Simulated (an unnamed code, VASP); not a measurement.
# The cost of calculations on BP

The system is a crystal of composition BP. A run at the G₀W₀@PBE level (4 atoms, 6×6×4 k mesh) finished in 11 s in the unnamed code, on one NVIDIA H100 GPU and 2 threads of an AMD EPYC 7R13 (Zen 3).

Cell: 4 atoms, space group P6_3mc, edges of 3.188, 3.188 and 5.290 Å, angles of 90°, 90° and 120°, 11.64 Å³ per atom. Single points, computed with the unnamed code. Settings: no spin polarisation.

| Method | Basis | k mesh | Gap (eV) | Pressure (GPa) | Largest force (eV/Å) | Wall time | Hardware | Notes |
| --- | --- | --- | --- | --- | --- | --- | --- | --- |
| PBE | PAW, 420 eV | 6×6×4 | 1.03 | 1.8 | 0.009 | 0.76 s | 1 thread, AMD EPYC 9R45 (Zen 5) | also forces and stress |
| r²SCAN | PAW, 500 eV | 10×10×5 | 1.33 | 0.4 | 0.004 | 12 s | 1 thread, Intel Xeon at 2.3 GHz | also forces, stress, bands on a path and band characters |
| HSE06 | PAW, 420 eV | 6×6×4 | 1.69 | −0.9 | 0.021 | 36 s | 1 × NVIDIA H100 + 2 threads, AMD EPYC 7R13 (Zen 3) | also forces, stress and bands on a path |
| PBE0 | PAW, 420 eV | 6×6×4 | 2.38 | −1.0 | 0.019 | 10 s | 1 × NVIDIA H100 + 2 threads, AMD EPYC 7R13 (Zen 3) | also forces, stress and bands on a path |
| RPA@PBE | norm-conserving potentials, 1116 eV | 4×4×2 | – | – | – | 6.1 s | 96 threads, Intel Xeon 6975P-C (Granite Rapids) | response to 100 eV, extrapolated |
| G₀W₀@HSE06 | PAW, 420 eV | 6×6×4 | 1.84 | – | – | 13 s | 1 × NVIDIA H100 + 2 threads, AMD EPYC 7R13 (Zen 3) | 139 empty bands; screening to 120 eV; contour deformation |
| G₀W₀@PBE | PAW, 420 eV | 6×6×4 | 1.69 | – | – | 11 s | 1 × NVIDIA H100 + 2 threads, AMD EPYC 7R13 (Zen 3) | 345 empty bands; screening to 220 eV; contour deformation |
| G₀W₀@PBEsol | PAW, 420 eV | 6×6×4 | 1.67 | – | – | 14 s | 1 × NVIDIA H100 + 2 threads, AMD EPYC 7R13 (Zen 3) | 345 empty bands; screening to 220 eV; contour deformation |

No ratio to PBE is drawn for the higher levels, since the runs differ in hardware and settings. From PBE to HSE06 the gap goes from 1.03 to 1.69 eV. The 1.84 eV of G₀W₀@HSE06 is a quasiparticle gap; its starting point has 1.69 eV.

The cell is the same as above. Single points with forces and stress, computed with VASP 6.6.1. Settings: no spin polarisation.

| Method | Basis | k mesh | Gap (eV) | Pressure (GPa) | Largest force (eV/Å) | Notes |
| --- | --- | --- | --- | --- | --- | --- |
| PBE | PAW (B, P), 520 eV | 6×6×4 | 1.02 | 1.5 | 0.010 |  |
| r²SCAN | PAW (B, P), 520 eV | 10×10×5 | 1.35 | 0.0 | 0.001 | also fields on a grid |
| PBE0 | PAW (B, P), 420 eV | 6×6×4 | 2.40 | −1.6 | 0.020 |  |

Starting cell: 4 atoms, space group P6_3mc, edges of 3.200, 3.200 and 5.305 Å, angles of 90°, 90° and 120°, 11.76 Å³ per atom. Relaxations of cell and atoms, computed with the unnamed code. Settings: a 12×12×4 k mesh; no spin polarisation. Each one ran with 2 threads of an Arm Neoverse N1.

| Method | Basis | Relaxed volume (Å³/atom) | Gap (eV) | Wall time | Notes |
| --- | --- | --- | --- | --- | --- |
| LDA | PAW, 420 eV | 11.32 | 0.79 | 13 s |  |
| r²SCAN | PAW, 500 eV | 11.67 | 1.19 | 31 s | also fields on a grid |

No cost ratio is given, since the runs differ in settings.

Starting cell: 4 atoms, space group P6_3mc, edges of 3.191, 3.191 and 5.295 Å, angles of 90°, 90° and 120°, 11.67 Å³ per atom. Relaxation of cell and atoms, run with VASP 6.6.1. Settings: plane waves to 500 eV with PAW (B, P); a 6×6×4 k mesh; no spin polarisation. HSE06 result: relaxed volume 11.54 Å³/atom, gap 1.66 eV.

Each step of the HSE06 (VASP) run was launched with `mpirun -np 1 vasp_std > vasp.out`.

Times are wall-clock times, each measured once, in some cases on a host shared with other jobs. Other jobs may have used the GPU too. The times of the unnamed code are those of a development build of December 2026. Gaps are read on the k mesh, which can miss the band edges. Results belong to these settings; their convergence is not shown here.
